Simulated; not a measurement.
How long does r²SCAN take for NaPt?

The system is a crystal of composition NaPt. A relaxation of cell and atoms at the r²SCAN level (2 atoms, 18×18×18 k mesh) finished in 69 s, on 1 thread of an Intel Xeon Platinum 8259CL (Cascade Lake). Every run below took under five minutes.

Starting cell: 2 atoms, space group Pm-3m, edges of 3.268 Å, angles of 90°, 17.46 Å³ per atom. Relaxations of cell and atoms, computed with an electronic-structure code. Settings: an 18×18×18 k mesh; no spin polarisation.

Method  Basis        Relaxed volume (Å³/atom)  Gap (eV)  Wall time  Hardware
PBE     PAW, 420 eV  17.79                     none      26 s       1 thread, Arm Neoverse V2
r²SCAN  PAW, 500 eV  16.96                     none      69 s       1 thread, Intel Xeon Platinum 8259CL (Cascade Lake)

No cost ratio is given, since the runs differ in hardware and settings.

The r²SCAN run was launched with:
    dft run input.yaml --threads 1 --pin off --max-ram 2560MiB --backend cpu --events-out ev --progress --plain --runs-dir out

Each time is the wall time of a single run on a host shared with other jobs, which makes it rough. The times of the program are those of a development build of December 2026. The results hold for the settings shown, and need not be converged.
